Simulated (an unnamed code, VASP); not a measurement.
# What r²SCAN cost for BaPd2O3

The system is a crystal of composition BaPd2O3. A relaxation of cell and atoms at the r²SCAN+rVV10 level (6 atoms, 8×8×8 k mesh) finished in 3.6 min in the unnamed code, on 2 threads of an Arm Neoverse V1.

Starting cell: 6 atoms, space group Immm, edges of 5.744 Å, angles of 147.9°, 119.2° and 70.5°, 14.46 Å³ per atom. Relaxation of cell and atoms, run with the unnamed code. Settings: plane waves to 500 eV with PAW; an 8×8×8 k mesh; no spin polarisation. r²SCAN+rVV10 took 3.6 min on 2 threads of an Arm Neoverse V1. Result: relaxed volume 14.59 Å³/atom, no gap.

The cell is the same as at the start above. Single point with forces, stress and fields on a grid, computed with VASP 6.6.1. Settings: plane waves to 600 eV with PAW (Ba_sv, O, Pd); an 8×8×8 k mesh; no spin polarisation; PBEsol. Result: no gap, pressure 1.5 GPa, largest force 0.196 eV/Å.

The r²SCAN+rVV10 run was launched with `dft run input.yaml --threads 2 --pin off --max-ram 2211MiB --backend cpu --events-out ev --progress --plain --runs-dir out`.

Each time is the wall time of a single run on a shared host, where other jobs can slow it. The times of the unnamed code are those of a development build of December 2026. The results hold for the settings shown, and need not be converged.
